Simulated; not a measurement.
# C3H5Mg: results and run times by method

C3H5Mg (SMILES [CH2][CH][CH][MgH]) has 9 atoms, and is taken here as neutral and with spin multiplicity 2. A run at the r²SCAN-D4/def2-SVP level (85 basis functions) finished in 2.1 s, on 2 threads of an Arm Neoverse V2. Every run below took under ten seconds.

Neighbour distances: Mg–C 2.07 Å, C–C 1.37 to 1.38 Å, Mg–H 1.65 Å, C–H 1.08 to 1.10 Å. Single points, computed with an electronic-structure code. Settings: unrestricted. Each run used 2 threads of an Arm Neoverse V2.

| Method | Basis | Energy (hartree) | Wall time | Notes |
| --- | --- | --- | --- | --- |
| r²SCAN-D4 | def2-SVP (85 functions) | −317.04780 | 2.1 s | no search from other starts |
| HF | STO-3G (29 functions) | −312.14421 | 0.10 s |  |

No cost ratio is given, since the runs differ in settings. ⟨S²⟩ of the unrestricted determinant reaches 1.03, against 0.75 for a pure spin state.

The r²SCAN-D4/def2-SVP run was launched with `dft run input.yaml --threads 2 --pin off --max-ram 4350MiB --events-out events.jsonl --progress --plain --runs-dir runs`.

Times are wall-clock times, each measured once on a shared host, where other jobs can slow it. The times of the program are those of a development build of December 2026. Unless noted, its times include a search for a lower state from other starts. The results hold for the settings shown, and need not be converged.
